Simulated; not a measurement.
# What PBE and PBE0 cost for TaSe2

TaSe2 has 3 atoms, and is taken here with a charge of +1 and with spin multiplicity 3, which need not be its ground state. A run at the PBE0-D4/def2-TZVP level (136 basis functions) needed 9.5 s, on 4 threads of an Arm Neoverse V1. Every run below took under a minute.

Neighbour distances: Ta–Se 2.46 to 2.47 Å, Se–Se 2.36 Å. Single points, run with an electronic-structure code. Settings: def2-TZVP (136 functions); unrestricted; no search from other starts; core potential. Each one ran with 4 threads of an Arm Neoverse V1.

| Method | Energy (hartree) | Wall time | Notes |
| --- | --- | --- | --- |
| PBE-D4 | −4859.17002 | 4.0 s | started from an earlier run |
| r²SCAN-D4 | −4859.85461 | 12 s | started from an earlier run |
| PBE0-D4 | −4859.26846 | 9.5 s |  |

No ratio to PBE-D4 is drawn for r²SCAN-D4 or PBE0-D4, because of different settings or a start from an earlier run. ⟨S²⟩ of the unrestricted determinant reaches 2.25, against 2.00 for a pure spin state.

The PBE0-D4 run was launched with `dft run in.yaml --threads 4 --pin off --events-out ev --progress --plain --max-ram 3916MiB`.

Each time is the wall time of a single run on a host shared with other jobs, which makes it rough. The times of the program are those of a development build of December 2026. Results belong to these settings; their convergence is not shown here.
